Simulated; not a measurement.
# Timings for GaH: PBE, full CI and more

GaH has 2 atoms, and is taken here with a charge of −1 and with spin multiplicity 4, which need not be its ground state. A run at the full CI/aug-cc-pVDZ level (45 basis functions) finished in 23 s, on 1 thread of an Arm Neoverse V1. Every run below took under a minute.

Neighbour distances: Ga–H 1.60 Å. The geometry need not be a minimum. Single points, run with an electronic-structure code.

| Method | Basis | Energy (hartree) | Correlation energy (hartree) | Wall time | Hardware | Notes |
| --- | --- | --- | --- | --- | --- | --- |
| PBE | aug-cc-pVDZ (45 functions) | −1925.03988 | – | 2.4 s | 1 thread, Arm Neoverse V1 | unrestricted |
| B97M-V | aug-cc-pVDZ (45 functions) | −1924.95399 | – | 18 s | 1 thread, Arm Neoverse V1 | unrestricted |
| r²SCAN | aug-cc-pVDZ (45 functions) | −1925.32346 | – | 5.5 s | 1 thread, Arm Neoverse V1 | unrestricted |
| HF | aug-cc-pVDZ (45 functions) | −1923.72691 | – | 1.3 s | 1 thread, Arm Neoverse V1 | unrestricted |
| B3LYP | aug-cc-pVDZ (45 functions) | −1925.38372 | – | 3.1 s | 1 thread, Arm Neoverse V1 | unrestricted |
| PBE0 | aug-cc-pVDZ (45 functions) | −1925.07996 | – | 3.0 s | 1 thread, Arm Neoverse V1 | unrestricted |
| ωB97M-V | aug-cc-pVDZ (45 functions) | −1925.21819 | – | 6.5 s | 1 thread, Arm Neoverse V1 | unrestricted |
| B2PLYP | aug-cc-pVDZ (45 functions) | −1924.90923 | – | 1.8 s | 1 thread, Arm Neoverse V1 | 14 frozen orbitals; unrestricted |
| MP2 | cc-pVDZ (32 functions) | −1923.77635 | −0.05910 | 0.34 s | 1 thread, Arm Neoverse V1 | 9 frozen orbitals; unrestricted |
| RPA@PBE | aug-cc-pVDZ (45 functions) | −1923.82769 | −0.12537 | 3.4 s | 1 thread, Arm Neoverse V1 | 14 frozen orbitals; unrestricted |
| SC-NEVPT2(3,6) | aug-cc-pVDZ (45 functions) | −1923.77392 | – | 2.1 s | 1 thread, Arm Neoverse V1 | frozen core; restricted open-shell; no search from other starts |
| CCSD(T) | aug-cc-pVDZ (45 functions) | −1923.79074 | −0.06383 | 2.7 s | 1 thread, Arm Neoverse V1 | 14 frozen orbitals; unrestricted |
| CCSD(T) | aug-cc-pVTZ (82 functions) | −1923.86876 | −0.07099 | 20 s | 1 thread, AMD EPYC 7R13 (Zen 3) | 14 frozen orbitals; unrestricted; also forces |
| CCSDT(Q) | aug-cc-pVDZ (45 functions) | −1923.79148 | −0.06457 | 6.5 s | 1 thread, Arm Neoverse V1 | 14 frozen orbitals; unrestricted |
| CCSDT(Q) | aug-cc-pVTZ (82 functions) | −1923.86957 | −0.07180 | 7.5 s | 1 × NVIDIA H100 + 2 threads, AMD EPYC 7R13 (Zen 3) | 14 frozen orbitals; unrestricted |
| full CI | aug-cc-pVDZ (45 functions) | −1923.79085 | – | 23 s | 1 thread, Arm Neoverse V1 | 14 frozen orbitals; restricted open-shell |

No ratio to PBE/aug-cc-pVDZ is drawn for the higher levels, because of different hardware or settings or searches for a lower state. The highest filled level lies above zero in at least one run, where the extra charge is then held only by the finite basis. CCSDT(Q)/aug-cc-pVTZ lies 0.81 millihartree below CCSD(T)/aug-cc-pVTZ.

The full CI/aug-cc-pVDZ run was launched with `dft run in.yaml --threads 1 --pin off --events-out ev --progress --plain --max-ram 2393MiB`.

Times are wall-clock times, each measured once on a host shared with other jobs, which makes it rough. Other jobs may have used the GPU too. The program was a development build of December 2026, and later builds may differ in speed. Unless noted, its times include a search for a lower state from other starts. Results belong to these settings; their convergence is not shown here.
